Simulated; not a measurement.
# AgBr: results and run times by method

The system is a periodic cell of composition AgBr. A run at the HSE06 level (64 atoms, 1×1×1 k mesh) needed 51 s, on one NVIDIA H100 GPU and 4 threads of an AMD EPYC 7R13 (Zen 3). Every run below took under a minute.

Cell: 64 atoms, space group Fm-3m, edges of 11.350 Å, angles of 90°, 22.84 Å³ per atom. Single points with forces, populations and analysis of states, computed with an electronic-structure code. Settings: a 1×1×1 k mesh; no spin polarisation. Each run used one NVIDIA H100 GPU and 4 threads of an AMD EPYC 7R13 (Zen 3).

| Method | Basis | Gap (eV) | Wall time |
| --- | --- | --- | --- |
| r²SCAN | PAW, 500 eV | 1.29 | 6.6 s |
| HSE06 | PAW, 420 eV | 2.02 | 51 s |

No ratio is drawn from the two times, since the runs differ in settings.

The HSE06 run was launched with `dft run in.yaml --threads 4 --pin off --max-ram 42750MiB --runs-dir r --events-out ev --progress --plain --backend cuda --devices 0, --max-vram 37GiB`.

Each time is the wall time of a single run on a shared host, where other jobs can slow it. Other jobs may have used the GPU too. The program was a development build of December 2026, and later builds may differ in speed. Gaps are read on the k mesh, which can miss the band edges. The results hold for the settings shown, and need not be converged.
